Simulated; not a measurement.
Timings for C5H4CuF6O2P: PBE, CCSD(T) and more

C5H4CuF6O2P has 19 atoms, and is taken here as neutral and with spin multiplicity 1. A run at the CCSD(T)/def2-SVP level (251 basis functions) needed 26 s, on one NVIDIA H100 GPU and 2 threads of an AMD EPYC 7R13 (Zen 3), building on an earlier run. Every run below took under a minute.

Neighbour distances include: Cu–P 2.15 Å, Cu–O 1.97 Å, C–F 1.35 Å, C–O 1.27 Å. Single points, run with an electronic-structure code. Settings: no search from other starts. Hardware for each run: one NVIDIA H100 GPU and 2 threads of an AMD EPYC 7R13 (Zen 3).

Method     Basis                      Energy (hartree)  Correlation energy (hartree)  HOMO–LUMO gap (eV)  Dipole (D)  Wall time  Notes
PBE-D4     def2-TZVP (509 functions)  −2923.49812       –                             2.39                –           10 s       density fitting; started from an earlier run
r²SCAN-D4  def2-TZVP (509 functions)  −2924.37701       –                             2.62                5.49        11 s       density fitting; started from an earlier run; also forces
HF         STO-3G (96 functions)      −2882.41525       –                             6.87                –           8.5 s
PBE0-D4    def2-TZVP (509 functions)  −2923.50409       –                             4.76                5.69        14 s       density fitting; started from an earlier run; also forces
PBE-QIDH   def2-TZVP (509 functions)  −2922.98304       –                             –                   –           12 s       27 frozen orbitals; density fitting; started from an earlier run
MP2        def2-TZVP (509 functions)  −2921.48115       −3.33414                      –                   –           14 s       27 frozen orbitals; started from an earlier run
RPA@PBE    def2-TZVP (509 functions)  −2922.83310       −4.93027                      –                   –           13 s       27 frozen orbitals; started from an earlier run
CCSD(T)    def2-SVP (251 functions)   −2919.31943       −2.65808                      –                   –           26 s       27 frozen orbitals; started from an earlier run

No ratio to PBE-D4/def2-TZVP is drawn for the higher levels, because of different settings or a start from an earlier run. A busy host probably lengthened several of these runs.

The CCSD(T)/def2-SVP run was launched with:
    dft run in.yaml --threads 2 --pin off --events-out ev --progress --plain --max-ram 32768MiB --backend cuda --devices 0, --max-vram 18GiB

Each time is the wall time of a single run on a shared host, where other jobs can slow it. Other jobs may have used the GPU too. The times of the program are those of a development build of December 2026. The results hold for the settings shown, and need not be converged.
